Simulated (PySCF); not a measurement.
# The cost of calculations on C6H5F4

C6H5F4 (SMILES FC1C=C(C(F)(F)F)[CH+]C1) has 15 atoms, and is taken here with a charge of +1 and with spin multiplicity 1. An NMR calculation at the PBE0/6-311G** level (210 basis functions) took 30 s in PySCF, on 1 thread of an Arm Neoverse V1. Every run below took under a minute.

Neighbour distances: C–F 1.33 to 1.34 Å, C–C 1.38 to 1.54 Å, C–H 1.08 to 1.12 Å. NMR calculations, computed with PySCF 2.14.0 (with in-house routines). Settings: density fitting.

| Method | Basis | Mean C shielding (ppm) | Mean H shielding (ppm) | HOMO–LUMO gap (eV) | Wall time | Hardware | Notes |
| --- | --- | --- | --- | --- | --- | --- | --- |
| PBE0 | 6-311G** (210 functions) | 35.2 | 24.22 | 5.30 | 30 s | 1 thread, Arm Neoverse V1 |  |
| WP04 | IGLO-II (250 functions) | 23.7 | 24.74 | 4.59 | 31 s | 1 thread, Arm Neoverse V2 | continuum solvent, water |

No ratio is drawn from the two times, since the runs differ in hardware and settings.

Each time is the wall time of a single run on a shared host, where other jobs can slow it. Results belong to these settings; their convergence is not shown here.
